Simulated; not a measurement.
# C4H4F2O2 at 3 levels of theory: results, times and hardware

C4H4F2O2 (SMILES C=C1OCC(F)(F)O1) has 12 atoms, and is taken here as neutral and with spin multiplicity 1. A run at the CCSD(T)/def2-SVP level (132 basis functions) finished in 28 s, on 4 threads of an Arm Neoverse V1. Every run below took under a minute.

Neighbour distances: C–F 1.35 Å, C–O 1.36 to 1.41 Å, C–C 1.33 to 1.54 Å, C–H 1.09 to 1.10 Å. Single points, computed with an electronic-structure code. Hardware for each run: 4 threads of an Arm Neoverse V1.
- MP2 (def2-TZVPP, 304 functions; 8 frozen orbitals): 6.9 s; energy −504.17822 hartree, correlation energy −1.58537 hartree
- CCSD(T) (def2-SVP, 132 functions; 8 frozen orbitals): 28 s; energy −503.30447 hartree, correlation energy −1.31850 hartree

No ratio is drawn from the two times, since the runs differ in settings.

Another geometry was used too. Neighbour distances: C–F 1.35 to 1.36 Å, C–O 1.35 to 1.40 Å, C–C 1.32 to 1.54 Å, C–H 1.07 to 1.09 Å. Single point, run with an electronic-structure code. Settings: def2-SVP (132 functions); no search from other starts. r²SCAN-D4 took 1.6 s on 4 threads of an Arm Neoverse V1. Result: energy −504.31433 hartree.

The CCSD(T)/def2-SVP run was launched with `dft run input.yaml --threads 4 --pin off --max-ram 7830MiB --events-out events.jsonl --progress --plain --runs-dir runs`.

Times are wall-clock times, each measured once on a shared host, where other jobs can slow it. The program was a development build of December 2026, and later builds may differ in speed. Unless noted, its times include a search for a lower state from other starts. Results belong to these settings; their convergence is not shown here.
